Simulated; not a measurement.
C3H8O3Si2: results and run times by method

C3H8O3Si2 (SMILES O=C1OC([SiH3])C([SiH3])O1) has 16 atoms, and is taken here as neutral and with spin multiplicity 1. A run at the CCSD(T)/def2-SVP level (160 basis functions) needed 2.5 min, on 2 threads of an Intel Xeon at 2.5 GHz (Skylake/Cascade Lake). Every run below took under five minutes.

Neighbour distances include: Si–C 1.91 to 1.92 Å, C–O 1.19 to 1.45 Å, C–C 1.54 Å, Si–H 1.49 Å. Single points, run with an electronic-structure code. Each run used 2 threads of an Intel Xeon at 2.5 GHz (Skylake/Cascade Lake).

Method   Basis                       Energy (hartree)  Correlation energy (hartree)  Wall time  Notes
MP2      def2-TZVPP (382 functions)  −922.28767        −1.42188                      57 s       16 frozen orbitals
CCSD(T)  def2-SVP (160 functions)    −921.49669        −1.24140                      2.5 min    16 frozen orbitals

No cost ratio is given, since the runs differ in settings.

Another geometry was used too. Neighbour distances include: Si–C 1.91 to 1.92 Å, C–O 1.19 to 1.44 Å, C–C 1.53 Å, Si–H 1.46 Å. Single point, computed with an electronic-structure code. Settings: def2-SVP (160 functions); no search from other starts. r²SCAN-D4 took 8.1 s on 2 threads of an Intel Xeon at 2.5 GHz (Skylake/Cascade Lake). Result: energy −923.10228 hartree, HOMO–LUMO gap 6.38 eV.

The CCSD(T)/def2-SVP run was launched with:
    dft run input.yaml --threads 2 --pin off --max-ram 5220MiB --events-out events.jsonl --progress --plain --runs-dir runs

Times are wall-clock times, each measured once on a shared host, where other jobs can slow it. The times of the program are those of a development build of December 2026. Unless noted, its times include a search for a lower state from other starts. Results belong to these settings; their convergence is not shown here.
